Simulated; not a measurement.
# C50H24F6 at 2 levels of theory: results, times and hardware

C50H24F6 has 80 atoms, and is taken here with a charge of −1 and with spin multiplicity 2. A run at the PBE0-D4/def2-SVP level (904 basis functions) needed 22 s, on one NVIDIA H100 GPU and 4 threads of an AMD EPYC 7R13 (Zen 3). Every run below took under a minute.

Neighbour distances: C–F 1.35 to 1.36 Å, C–C 1.23 to 1.51 Å, C–H 1.10 Å. Single points, run with an electronic-structure code. Settings: def2-SVP (904 functions); unrestricted; no search from other starts; density fitting. Hardware for each run: one NVIDIA H100 GPU and 4 threads of an AMD EPYC 7R13 (Zen 3).
- PBE-D4 (started from an earlier run): 7.5 s; energy −2513.97431 hartree
- PBE0-D4: 22 s; energy −2514.06458 hartree

No ratio is drawn from the two times, since the runs differ in settings.

The PBE0-D4 run was launched with `dft run in.yaml --threads 4 --pin off --events-out ev --progress --plain --max-ram 41984MiB --backend cuda --devices 0, --max-vram 37GiB`.

Each time is the wall time of a single run on a host shared with other jobs, which makes it rough. Other jobs may have used the GPU too. The times of the program are those of a development build of December 2026. The results hold for the settings shown, and need not be converged.
